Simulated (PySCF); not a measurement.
# The cost of calculations on C9H15NSi

C9H15NSi (SMILES Cc1ccncc1[Si](C)(C)C) has 26 atoms, and is taken here as neutral and with spin multiplicity 1. An NMR calculation at the LC-ωPBE/6-31G* level (188 basis functions) took 69 s in PySCF, on 1 thread of an Arm Neoverse V2.

Neighbour distances: Si–C 1.90 to 1.91 Å, C–N 1.32 Å, C–C 1.38 to 1.50 Å, C–H 1.08 to 1.09 Å. NMR calculations, run with PySCF 2.14.0 (with in-house routines). Settings: 6-31G* (188 functions); density fitting. Each run used 1 thread of an Arm Neoverse V2.

| Method | Mean C shielding (ppm) | Mean H shielding (ppm) | HOMO–LUMO gap (eV) | Wall time |
| --- | --- | --- | --- | --- |
| KT2 | 121.8 | 30.15 | 4.20 | 57 s |
| LC-ωPBE | 119.5 | 30.14 | 11.32 | 69 s |

On like hardware and at like settings, LC-ωPBE took about 1.2 times as long as KT2.

Each time is the wall time of a single run on a shared host, where other jobs can slow it. The results hold for the settings shown, and need not be converged.
